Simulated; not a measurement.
# C2H4F2Sn at 2 levels of theory: results, times and hardware

C2H4F2Sn has 9 atoms, and is taken here as neutral and with spin multiplicity 3, which need not be its ground state. A run at the r²SCAN-D4/def2-SVP level (102 basis functions) finished in 3.9 s, on 2 threads of an Arm Neoverse V1. Every run below took under ten seconds.

Neighbour distances include: Sn–F 2.10 Å, Sn–C 2.67 Å, C–F 1.35 Å, C–C 1.47 Å. Single points, run with an electronic-structure code. Settings: unrestricted. Each one ran with 2 threads of an Arm Neoverse V1.

| Method | Basis | Energy (hartree) | Wall time | Notes |
| --- | --- | --- | --- | --- |
| r²SCAN-D4 | def2-SVP (102 functions) | −492.28901 | 3.9 s | no search from other starts; core potential |
| HF | STO-3G (51 functions) | −6236.38387 | 2.2 s |  |

No ratio is drawn from the two times, since the runs differ in settings.

The r²SCAN-D4/def2-SVP run was launched with `dft run input.yaml --threads 2 --pin off --max-ram 4350MiB --events-out events.jsonl --progress --plain --runs-dir runs`.

Each time is the wall time of a single run on a shared host, where other jobs can slow it. The times of the program are those of a development build of December 2026. Unless noted, its times include a search for a lower state from other starts. Results belong to these settings; their convergence is not shown here.
